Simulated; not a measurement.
# How long does r²SCAN take for SiNHSO?

SiNHSO (SMILES N=S=[Si]=O) has 5 atoms, and is taken here as neutral and with spin multiplicity 1. A run at the r²SCAN-D4/def2-SVP level (69 basis functions) finished in 1.9 s, on 1 thread of an Arm Neoverse V1. Every run below took under ten seconds.

Neighbour distances: Si–S 2.15 Å, N–S 1.58 Å, Si–O 1.50 Å, N–H 1.02 Å. Single points, computed with an electronic-structure code. Each run used 1 thread of an Arm Neoverse V1.

| Method | Basis | Energy (hartree) | Wall time | Notes |
| --- | --- | --- | --- | --- |
| r²SCAN-D4 | def2-SVP (69 functions) | −817.73734 | 1.9 s | no search from other starts |
| HF | STO-3G (29 functions) | −806.73071 | 0.18 s |  |

No ratio is drawn from the two times, since the runs differ in settings.

The r²SCAN-D4/def2-SVP run was launched with `dft run input.yaml --threads 1 --pin off --max-ram 2610MiB --events-out events.jsonl --progress --plain --runs-dir runs`.

Each time is the wall time of a single run on a shared host, where other jobs can slow it. The times of the program are those of a development build of December 2026. Unless noted, its times include a search for a lower state from other starts. The results hold for the settings shown, and need not be converged.
